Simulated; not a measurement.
What r²SCAN and CCSD(T) cost for CHClOSi

CHClOSi (SMILES [CH]=[Si]([O-])Cl) has 5 atoms, and is taken here with a charge of −1 and with spin multiplicity 2. A run at the CCSD(T)/def2-SVPD level (102 basis functions) finished in 25 s, on 2 threads of an Arm Neoverse V1. Every run below took under a minute.

Neighbour distances: Si–Cl 2.18 Å, Si–O 1.56 Å, Si–C 1.75 Å, C–H 1.10 Å. Single points, run with an electronic-structure code. Settings: unrestricted. Each run used 2 threads of an Arm Neoverse V1.

Method   Basis                        Energy (hartree)  Correlation energy (hartree)  Wall time  Notes
PBE0     def2-TZVPD (175 functions)   −863.32414        –                             8.7 s      also forces
MP2      def2-TZVPPD (193 functions)  −862.51855        −0.68832                      9.9 s      12 frozen orbitals
CCSD(T)  def2-SVPD (102 functions)    −862.05126        −0.61196                      25 s       12 frozen orbitals

No ratio to PBE0/def2-TZVPD is drawn for MP2/def2-TZVPPD or CCSD(T)/def2-SVPD, since the runs differ in settings.

Another geometry was used too. Neighbour distances: Si–Cl 2.31 Å, Si–O 1.52 Å, Si–C 1.78 Å, C–H 1.10 Å. Single point, run with an electronic-structure code. Settings: def2-SVPD (102 functions); unrestricted; no search from other starts. r²SCAN-D4 took 3.9 s on 2 threads of an Arm Neoverse V1. Result: energy −863.22551 hartree.

The CCSD(T)/def2-SVPD run was launched with:
    dft run input.yaml --threads 2 --pin off --max-ram 4350MiB --events-out events.jsonl --progress --plain --runs-dir runs

Times are wall-clock times, each measured once on a shared host, where other jobs can slow it. The program was a development build of December 2026, and later builds may differ in speed. Unless noted, its times include a search for a lower state from other starts. Results belong to these settings; their convergence is not shown here.
